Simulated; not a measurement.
# How long does PBE0 take for Cd3Te3?

Cd3Te3 has 6 atoms, and is taken here with a charge of −1 and with spin multiplicity 2. A run at the PBE0-D4/def2-TZVPD level (297 basis functions) finished in 6.5 s, on one NVIDIA H100 GPU and 2 threads of an AMD EPYC 7R13 (Zen 3), building on an earlier run. Every run below took under ten seconds.

Neighbour distances: Te–Te 2.90 Å, Cd–Te 2.69 to 3.48 Å, Cd–Cd 3.25 to 3.31 Å. Single points, computed with an electronic-structure code. Settings: def2-TZVPD (297 functions); unrestricted; no search from other starts; core potential; started from an earlier run. Each run used one NVIDIA H100 GPU and 2 threads of an AMD EPYC 7R13 (Zen 3).
- PBE-D4: 9.6 s; energy −1307.66908 hartree
- PBE0-D4: 6.5 s; energy −1307.68112 hartree

No ratio is drawn from the two times, because of a start from an earlier run.

The PBE0-D4 run was launched with `dft run in.yaml --threads 2 --pin off --events-out ev --progress --plain --max-ram 32768MiB --backend cuda --devices 0, --max-vram 18GiB`.

Each time is the wall time of a single run on a host shared with other jobs, which makes it rough. Other jobs may have used the GPU too. The program was a development build of December 2026, and later builds may differ in speed. The results hold for the settings shown, and need not be converged.
